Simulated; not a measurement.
# How long does r²SCAN take for HfAlB4?

The system is a crystal of composition HfAlB4. A run at the r²SCAN level (6 atoms, 12×12×6 k mesh) took 20 s, on 4 threads of an Arm Neoverse V2. Every run below took under a minute.

Cell: 6 atoms, space group P6/mmm, edges of 3.052, 3.052 and 6.923 Å, angles of 90°, 90° and 120°, 9.31 Å³ per atom. Single points with forces, stress, bands on a path, DOS, Bader charges and populations, run with an electronic-structure code. Settings: a 12×12×6 k mesh; no spin polarisation. Each one ran with 4 threads of an Arm Neoverse V2.

| Method | Basis | Gap (eV) | Pressure (GPa) | Largest force (eV/Å) | Wall time | Notes |
| --- | --- | --- | --- | --- | --- | --- |
| LDA | PAW, 420 eV | none | −9.5 | 0.115 | 13 s |  |
| PBE | PAW, 420 eV | none | 0.0 | 0.000 | 14 s | also fields on a grid |
| r²SCAN | PAW, 500 eV | none | −2.3 | 0.027 | 20 s | also fields on a grid |

No ratio to PBE is drawn for r²SCAN, since the runs differ in settings.

The r²SCAN run was launched with `dft run input.yaml --threads 4 --pin off --max-ram 8192MiB --backend cpu --events-out ev --progress --plain --runs-dir out`.

Times are wall-clock times, each measured once on a shared host, where other jobs can slow it. The times of the program are those of a development build of December 2026. The results hold for the settings shown, and need not be converged.
